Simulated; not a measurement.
# What r²SCAN and CCSD(T) cost for C5H4BrCl

C5H4BrCl (SMILES ClC1=CC(Br)C=C1) has 11 atoms, and is taken here as neutral and with spin multiplicity 1. A run at the CCSD(T)/def2-SVP level (140 basis functions) took 30 s, on 4 threads of an Arm Neoverse V1. Every run below took under a minute.

Neighbour distances: C–Br 1.99 Å, C–Cl 1.73 Å, C–C 1.35 to 1.50 Å, C–H 1.09 to 1.10 Å. Single points, computed with an electronic-structure code. Each run used 4 threads of an Arm Neoverse V1.
- MP2 (def2-TZVPP, 301 functions; 19 frozen orbitals): 10 s; energy −3224.87689 hartree, correlation energy −1.25578 hartree
- CCSD(T) (def2-SVP, 140 functions; 19 frozen orbitals): 30 s; energy −3224.03524 hartree, correlation energy −1.10153 hartree

No ratio is drawn from the two times, since the runs differ in settings.

Another geometry was used too. Neighbour distances: C–Br 1.97 Å, C–Cl 1.71 Å, C–C 1.34 to 1.49 Å, C–H 1.07 to 1.09 Å. Single point, run with an electronic-structure code. Settings: def2-SVP (140 functions); no search from other starts. r²SCAN-D4 took 2.5 s on 4 threads of an Arm Neoverse V1. Result: energy −3226.50731 hartree.

The CCSD(T)/def2-SVP run was launched with `dft run input.yaml --threads 4 --pin off --max-ram 7830MiB --events-out events.jsonl --progress --plain --runs-dir runs`.

Times are wall-clock times, each measured once on a shared host, where other jobs can slow it. The times of the program are those of a development build of December 2026. Unless noted, its times include a search for a lower state from other starts. The results hold for the settings shown, and need not be converged.
